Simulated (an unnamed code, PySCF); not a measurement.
# C2H8B2 at 13 levels of theory: results, times and hardware

C2H8B2 (SMILES BB(C)C) has 12 atoms, and is taken here as neutral and with spin multiplicity 1. A run at the CCSD(T)/def2-TZVPP level (236 basis functions) took 5.7 min in the unnamed code, on 2 threads of an Arm Neoverse V2.

Neighbour distances: B–C 1.57 Å, B–B 1.65 Å, C–H 1.09 to 1.10 Å, B–H 1.20 Å. Single points, computed with the unnamed code. Each run used 2 threads of an Arm Neoverse V2.

| Method | Basis | Energy (hartree) | Correlation energy (hartree) | HOMO–LUMO gap (eV) | Dipole (D) | Wall time | Notes |
| --- | --- | --- | --- | --- | --- | --- | --- |
| LDA | def2-TZVPP (236 functions) | −129.36202 | – | 3.67 | – | 1.3 s |  |
| BLYP-D4 | def2-TZVPP (236 functions) | −130.66724 | – | 3.99 | – | 2.3 s |  |
| B97M-V | def2-TZVPP (236 functions) | −130.76509 | – | 4.52 | – | 9.5 s |  |
| r²SCAN-D4 | def2-TZVPP (236 functions) | −130.64684 | – | 4.55 | 0.75 | 4.8 s | also forces |
| HSE06-D4 | def2-TZVPP (236 functions) | −130.55309 | – | 5.43 | – | 2.9 s |  |
| PBE0-D4 | def2-TZVPP (236 functions) | −130.56312 | – | 6.22 | – | 2.7 s |  |
| ωB97X-V | def2-TZVPP (236 functions) | −130.70340 | – | 10.84 | – | 8.5 s |  |
| PBE-QIDH | def2-TZVPP (236 functions) | −130.53730 | – | – | – | 4.9 s | 4 frozen orbitals |
| MP2 | def2-QZVPP (468 functions) | −130.37632 | −0.58983 | – | – | 22 s | 4 frozen orbitals |
| RPA@PBE | def2-TZVPP (236 functions) | −130.74565 | −1.00224 | – | – | 5.5 s | 4 frozen orbitals |
| CCSD(T) | def2-TZVPP (236 functions) | −130.41163 | −0.63147 | – | – | 5.7 min | 4 frozen orbitals |

On like hardware and at like settings, PBE-QIDH/def2-TZVPP took about 3.8 times as long as LDA/def2-TZVPP, RPA@PBE/def2-TZVPP about 4.2 times and CCSD(T)/def2-TZVPP about 260 times. No ratio to LDA/def2-TZVPP is drawn for r²SCAN-D4/def2-TZVPP or MP2/def2-QZVPP, since the runs differ in settings.

Another geometry was used too. Neighbour distances: B–C 1.58 Å, B–B 1.67 Å, C–H 1.10 to 1.11 Å, B–H 1.21 Å. NMR calculations, computed with PySCF 2.14.0 (with in-house routines). Settings: pcSseg-2 (256 functions); density fitting. Each one ran with 1 thread of an Arm Neoverse V1.

| Method | Mean C shielding (ppm) | Mean H shielding (ppm) | HOMO–LUMO gap (eV) |
| --- | --- | --- | --- |
| PBE | 166.5 | 27.90 | 3.86 |
| PBE0 | 171.6 | 28.08 | 6.16 |

The CCSD(T)/def2-TZVPP run was launched with `dft run in.yaml --threads 2 --pin off --events-out ev --progress --plain --max-ram 4352MiB`.

Each time is the wall time of a single run on a host shared with other jobs, which makes it rough. The times of the unnamed code are those of a development build of December 2026. Unless noted, its times include a search for a lower state from other starts. The results hold for the settings shown, and need not be converged.
